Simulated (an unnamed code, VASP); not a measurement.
# Timings for K2ZnI4: PBEsol and r²SCAN

The system is a crystal of composition K2ZnI4. A relaxation of cell and atoms at the r²SCAN+rVV10 level (7 atoms, 4×4×4 k mesh) took 4.1 min in the unnamed code, on 4 threads of an Arm Neoverse V1.

Starting cell: 7 atoms, space group P-42m, edges of 8.323, 8.323 and 6.344 Å, angles of 90°, 62.78 Å³ per atom. Relaxation of cell and atoms, run with the unnamed code. Settings: plane waves to 500 eV with PAW; a 4×4×4 k mesh; no spin polarisation. r²SCAN+rVV10 took 4.1 min on 4 threads of an Arm Neoverse V1. Result: relaxed volume 56.11 Å³/atom, gap 3.57 eV.

The cell is the same as at the start above. Single point with forces, stress and fields on a grid, computed with VASP 6.6.1. Settings: plane waves to 500 eV with PAW (I, K_sv, Zn); a 4×4×4 k mesh; no spin polarisation; PBEsol. Result: gap 3.49 eV, pressure 0.0 GPa, largest force 0.015 eV/Å.

The r²SCAN+rVV10 run was launched with `dft run input.yaml --threads 4 --pin off --max-ram 4608MiB --backend cpu --events-out ev --progress --plain --runs-dir out`.

Each time is the wall time of a single run on a host shared with other jobs, which makes it rough. The times of the unnamed code are those of a development build of December 2026. Gaps are read on the k mesh, which can miss the band edges. Results belong to these settings; their convergence is not shown here.
